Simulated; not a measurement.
# The cost of calculations on C4H10OSi

C4H10OSi (SMILES CC[SiH2]CC=O) has 16 atoms, and is taken here as neutral and with spin multiplicity 1. A run at the CCSD(T)/def2-SVP level (138 basis functions) finished in 23 s, on 2 threads of an Intel Xeon Platinum 8375C (Ice Lake).

Neighbour distances include: Si–C 1.88 to 1.91 Å, C–O 1.21 Å, C–C 1.49 to 1.53 Å, Si–H 1.50 Å. Single points, run with an electronic-structure code. Each one ran with 2 threads of an Intel Xeon Platinum 8375C (Ice Lake).

| Method | Basis | Energy (hartree) | Correlation energy (hartree) | Wall time | Notes |
| --- | --- | --- | --- | --- | --- |
| MP2 | def2-TZVPP (337 functions) | −522.23512 | −1.04228 | 12 s | 10 frozen orbitals |
| CCSD(T) | def2-SVP (138 functions) | −521.76899 | −0.94280 | 23 s | 10 frozen orbitals |

No ratio is drawn from the two times, since the runs differ in settings.

Another geometry was used too. Neighbour distances include: Si–C 1.90 to 1.93 Å, C–O 1.20 Å, C–C 1.47 to 1.53 Å, Si–H 1.47 Å. Single point, computed with an electronic-structure code. Settings: def2-SVP (138 functions); no search from other starts. r²SCAN-D4 took 2.2 s on 2 threads of an Intel Xeon Platinum 8375C (Ice Lake). Result: energy −522.73082 hartree, HOMO–LUMO gap 4.50 eV.

The CCSD(T)/def2-SVP run was launched with `dft run input.yaml --threads 2 --pin off --max-ram 5220MiB --events-out events.jsonl --progress --plain --runs-dir runs`.

Times are wall-clock times, each measured once on a host shared with other jobs, which makes it rough. The program was a development build of December 2026, and later builds may differ in speed. Unless noted, its times include a search for a lower state from other starts. Results belong to these settings; their convergence is not shown here.
